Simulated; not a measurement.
# What PBE and PBE0 cost for C15H15Br3N3V

C15H15Br3N3V has 37 atoms, and is taken here with a charge of +1 and with spin multiplicity 2. A run at the PBE0-D4/def2-TZVP level (837 basis functions) finished in 44 s, on one NVIDIA H100 GPU and 2 threads of an AMD EPYC 7R13 (Zen 3).

Neighbour distances include: V–Br 2.44 to 2.46 Å, V–N 2.16 to 2.25 Å, C–N 1.35 to 1.36 Å, C–C 1.40 Å. Single points, computed with an electronic-structure code. Settings: def2-TZVP (837 functions); unrestricted; no search from other starts; density fitting. Hardware for each run: one NVIDIA H100 GPU and 2 threads of an AMD EPYC 7R13 (Zen 3).

| Method | Energy (hartree) | Wall time | Notes |
| --- | --- | --- | --- |
| BLYP-D4 | −9411.56513 | 24 s | started from an earlier run |
| PBE-D4 | −9409.35742 | 25 s | started from an earlier run |
| r²SCAN-D4 | −9411.14306 | 29 s | started from an earlier run |
| PBE0-D4 | −9409.64516 | 44 s |  |
| r²SCAN0-D4 | −9410.97882 | 44 s | started from an earlier run |

No ratio to PBE-D4 is drawn for r²SCAN-D4, PBE0-D4 or r²SCAN0-D4, because of different settings or a start from an earlier run.

The PBE0-D4 run was launched with `dft run in.yaml --threads 2 --pin off --events-out ev --progress --plain --max-ram 32768MiB --backend cuda --devices 0, --max-vram 18GiB`.

Each time is the wall time of a single run on a shared host, where other jobs can slow it. Other jobs may have used the GPU too. The times of the program are those of a development build of December 2026. The results hold for the settings shown, and need not be converged.
